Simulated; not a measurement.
# How long does MP2 take for Ge4O4?

Ge4O4 has 8 atoms, and is taken here as neutral and with spin multiplicity 1. A run at the MP2/def2-TZVP level (316 basis functions) needed 18 s, on 4 threads of an Arm Neoverse V2, building on an earlier run. Every run below took under a minute.

Neighbour distances: Ge–Ge 2.91 Å, Ge–O 1.63 to 1.81 Å. Single points, computed with an electronic-structure code. Settings: def2-TZVP (316 functions); no search from other starts; started from an earlier run. Hardware for each run: 4 threads of an Arm Neoverse V2.

| Method | Energy (hartree) | Correlation energy (hartree) | HOMO–LUMO gap (eV) | Dipole (D) | Wall time | Notes |
| --- | --- | --- | --- | --- | --- | --- |
| PBE-D4 | −8607.69808 | – | 2.45 | 3.66 | 7.0 s | also forces |
| r²SCAN-D4 | −8609.04631 | – | 2.68 | – | 12 s |  |
| BHLYP-D4 | −8609.00908 | – | 5.83 | – | 18 s |  |
| PBE0-D4 | −8607.85991 | – | 4.10 | – | 17 s |  |
| ωB97M-V | −8608.71098 | – | 8.00 | – | 31 s |  |
| MP2 | −8603.06862 | −1.86767 | – | – | 18 s | 40 frozen orbitals |

No ratio to PBE-D4 is drawn for the higher levels, since the runs differ in settings.

The MP2 run was launched with `dft run in.yaml --threads 4 --pin off --events-out ev --progress --plain --max-ram 4787MiB`.

Times are wall-clock times, each measured once on a shared host, where other jobs can slow it. The times of the program are those of a development build of December 2026. Results belong to these settings; their convergence is not shown here.
